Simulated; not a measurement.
# The cost of calculations on C3H8AlGa

C3H8AlGa has 13 atoms, and is taken here as neutral and with spin multiplicity 1. A run at the r²SCAN-D4/def2-SVP level (132 basis functions) finished in 3.3 s, on 2 threads of an Arm Neoverse V1. Every run below took under ten seconds.

Neighbour distances include: Ga–Al 2.69 Å, Al–C 2.09 Å, C–C 1.34 to 1.51 Å, Al–H 1.55 to 1.66 Å. Single points, computed with an electronic-structure code. Each one ran with 2 threads of an Arm Neoverse V1.

| Method | Basis | Energy (hartree) | Wall time | Notes |
| --- | --- | --- | --- | --- |
| r²SCAN-D4 | def2-SVP (132 functions) | −2285.85220 | 3.3 s | no search from other starts |
| HF | STO-3G (50 functions) | −2256.59814 | 1.2 s |  |

No ratio is drawn from the two times, since the runs differ in settings.

The r²SCAN-D4/def2-SVP run was launched with `dft run input.yaml --threads 2 --pin off --max-ram 4350MiB --events-out events.jsonl --progress --plain --runs-dir runs`.

Times are wall-clock times, each measured once on a host shared with other jobs, which makes it rough. The times of the program are those of a development build of December 2026. Unless noted, its times include a search for a lower state from other starts. Results belong to these settings; their convergence is not shown here.
